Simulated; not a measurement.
Timings for Ag4BrCl3: PBE, HSE06 and more

The system is a crystal of composition Ag4BrCl3. A run at the HSE06 level (8 atoms, 6×6×4 k mesh) finished in 28 min, on 4 threads of an Intel Xeon at 2.5 GHz (Skylake/Cascade Lake).

Starting cell: 8 atoms, space group C2/m, edges of 3.963, 6.865 and 6.865 Å, angles of 99.6°, 90° and 106.8°, 22.01 Å³ per atom. Relaxations of cell and atoms, computed with an electronic-structure code. Settings: an 8×8×4 k mesh; no spin polarisation. Each one ran with 4 threads of an Arm Neoverse V1.

Method  Basis        Relaxed volume (Å³/atom)  Gap (eV)  Wall time  Notes
PBE     PAW, 420 eV  22.81                     0.83      1.7 min
PBEsol  PAW, 420 eV  20.86                     0.63      1.7 min
r²SCAN  PAW, 500 eV  22.03                     1.39      3.4 min    also fields on a grid

No ratio to PBE is drawn for r²SCAN, since the runs differ in settings.

Another cell: 8 atoms, space group C2/m, edges of 3.903, 6.725 and 6.746 Å, angles of 99.5°, 90° and 106.9°, 20.86 Å³ per atom. Single points with forces, stress and bands on a path, computed with an electronic-structure code. Settings: plane waves to 420 eV with PAW; no spin polarisation.

Method  k mesh  Gap (eV)  Pressure (GPa)  Largest force (eV/Å)  Wall time  Hardware                                                 Notes
PBEsol  8×8×4   0.63      0.0             0.001                 23 s       4 threads, Arm Neoverse V1                               also fields on a grid
HSE06   6×6×4   2.23      4.3             0.029                 28 min     4 threads, Intel Xeon at 2.5 GHz (Skylake/Cascade Lake)

No cost ratio is given, since the runs differ in hardware and settings.

The HSE06 run was launched with:
    dft run input.yaml --threads 4 --pin off --max-ram 10240MiB --backend cpu --events-out ev --progress --plain --runs-dir out

Each time is the wall time of a single run on a host shared with other jobs, which makes it rough. The program was a development build of December 2026, and later builds may differ in speed. Gaps are read on the k mesh, which can miss the band edges. The results hold for the settings shown, and need not be converged.
